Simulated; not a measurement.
C2HAlSe at 3 levels of theory: results, times and hardware

C2HAlSe (SMILES [CH]1=[C]2[Se][Al]12) has 5 atoms, and is taken here as neutral and with spin multiplicity 1. A run at the CCSD(T)/def2-TZVP level (153 basis functions) finished in 68 s, on 1 thread of an Arm Neoverse V1. Every run below took under five minutes.

Neighbour distances include: Al–Se 2.57 Å, C–Se 1.79 Å, Al–C 2.22 to 2.25 Å, C–C 1.26 Å. Single points, computed with an electronic-structure code. Each one ran with 1 thread of an Arm Neoverse V1.

Method   Basis                       Energy (hartree)  Correlation energy (hartree)  HOMO–LUMO gap (eV)  Dipole (D)  Wall time  Notes
PBE0     def2-TZVPD (183 functions)  −2720.29284       –                             5.10                1.44        13 s       also forces
CCSD(T)  def2-TZVP (153 functions)   −2718.74085       −0.68287                      –                   –           68 s       16 frozen orbitals

No ratio is drawn from the two times, since the runs differ in settings.

Another geometry was used too. Neighbour distances include: Al–Se 2.50 Å, C–Se 1.79 Å, Al–C 2.10 to 2.32 Å, C–C 1.28 Å. Single point, run with an electronic-structure code. Settings: def2-SVP (83 functions); no search from other starts. r²SCAN-D4 took 2.5 s on 1 thread of an Arm Neoverse V1. Result: energy −2720.23813 hartree.

The CCSD(T)/def2-TZVP run was launched with:
    dft run input.yaml --threads 1 --pin off --max-ram 2610MiB --events-out events.jsonl --progress --plain --runs-dir runs

Each time is the wall time of a single run on a host shared with other jobs, which makes it rough. The times of the program are those of a development build of December 2026. Unless noted, its times include a search for a lower state from other starts. The results hold for the settings shown, and need not be converged.
